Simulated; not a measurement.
# LiHf31O64 at 3 levels of theory: results, times and hardware

The system is a supercell of composition LiHf31O64 with a charge of −3 per cell. A run at the HSE06 level (96 atoms, 1×1×1 k mesh) needed 23 s, on one NVIDIA H100 GPU and 4 threads of an AMD EPYC 7R13 (Zen 3), building on an earlier run.

Cell: 96 atoms, edges of 10.589, 11.438 and 10.203 Å, angles of 90°, 90° and 62.4°, 11.41 Å³ per atom. Single points with forces, run with an electronic-structure code. Settings: a 1×1×1 k mesh; no spin polarisation. Each run used one NVIDIA H100 GPU and 4 threads of an AMD EPYC 7R13 (Zen 3).
- PBE (plane waves to 420 eV with PAW (an earlier set); started from an earlier run): 4.1 s; gap 4.38 eV, largest force 0.022 eV/Å
- r²SCAN (plane waves to 500 eV with PAW (an earlier set)): 5.4 s; gap 4.87 eV, largest force 0.280 eV/Å
- HSE06 (plane waves to 420 eV with PAW (an earlier set); started from an earlier run; also populations and analysis of states): 23 s; gap 6.00 eV, largest force 0.374 eV/Å

No ratio to PBE is drawn for r²SCAN or HSE06, since the runs differ in settings. The gap is 1.62 eV wider with HSE06 than with PBE.

Times are wall-clock times, each measured once on a shared host, where other jobs can slow it. Other jobs may have used the GPU too. The program was a development build of December 2026, and later builds may differ in speed. Gaps lie between the cell's highest filled and lowest empty level on the k mesh. The results hold for the settings shown, and need not be converged.
